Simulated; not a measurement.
# Be2Se2 at 3 levels of theory: results, times and hardware

Be2Se2 has 4 atoms, and is taken here with a charge of −1 and with spin multiplicity 2. A run at the PBE0-D4/def2-TZVPD level (158 basis functions) needed 3.8 s, on 4 threads of an Arm Neoverse V2, building on an earlier run.

Neighbour distances: Be–Se 2.06 Å, Be–Be 2.00 Å. Single points, run with an electronic-structure code. Settings: def2-TZVPD (158 functions); unrestricted; no search from other starts; started from an earlier run. Each run used 4 threads of an Arm Neoverse V2.

| Method | Energy (hartree) | Wall time |
| --- | --- | --- |
| PBE-D4 | −4832.00844 | 2.5 s |
| r²SCAN-D4 | −4832.75083 | 6.5 s |
| PBE0-D4 | −4832.17165 | 3.8 s |

No ratio to PBE-D4 is drawn for r²SCAN-D4 or PBE0-D4, because of a start from an earlier run. The highest filled level lies above zero in at least one run, where the extra charge is then held only by the finite basis.

The PBE0-D4 run was launched with `dft run in.yaml --threads 4 --pin off --events-out ev --progress --plain --max-ram 3916MiB`.

Each time is the wall time of a single run on a host shared with other jobs, which makes it rough. The times of the program are those of a development build of December 2026. Results belong to these settings; their convergence is not shown here.
